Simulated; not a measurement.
# Si2H2I at 2 levels of theory: results, times and hardware

Si2H2I (SMILES [SiH2]=[Si-]I) has 5 atoms, and is taken here with a charge of −1 and with spin multiplicity 3, which need not be its ground state. A run at the PBE0/def2-TZVPD level (163 basis functions) needed 41 s, on 1 thread of an Intel Xeon at 2.5 GHz (Skylake/Cascade Lake).

Neighbour distances: Si–I 2.73 Å, Si–Si 2.23 Å, Si–H 1.51 to 1.52 Å. Single point, computed with an electronic-structure code. Settings: def2-TZVPD (163 functions); unrestricted; core potential. PBE0 took 41 s on 1 thread of an Intel Xeon at 2.5 GHz (Skylake/Cascade Lake). Result: energy −877.67244 hartree.

Another geometry was used too. Neighbour distances: Si–I 2.86 Å, Si–Si 2.16 Å, Si–H 1.49 to 1.53 Å. Single point, computed with an electronic-structure code. Settings: def2-SVPD (99 functions); unrestricted; no search from other starts; core potential. r²SCAN-D4 took 29 s on 1 thread of an Intel Xeon at 2.5 GHz (Skylake/Cascade Lake). Result: energy −877.74819 hartree.

A busy host probably lengthened the run of r²SCAN-D4.

The PBE0/def2-TZVPD run was launched with `dft run input.yaml --threads 1 --pin off --max-ram 2610MiB --events-out events.jsonl --progress --plain --runs-dir runs`.

Times are wall-clock times, each measured once on a shared host, where other jobs can slow it. The program was a development build of December 2026, and later builds may differ in speed. Unless noted, its times include a search for a lower state from other starts. Results belong to these settings; their convergence is not shown here.
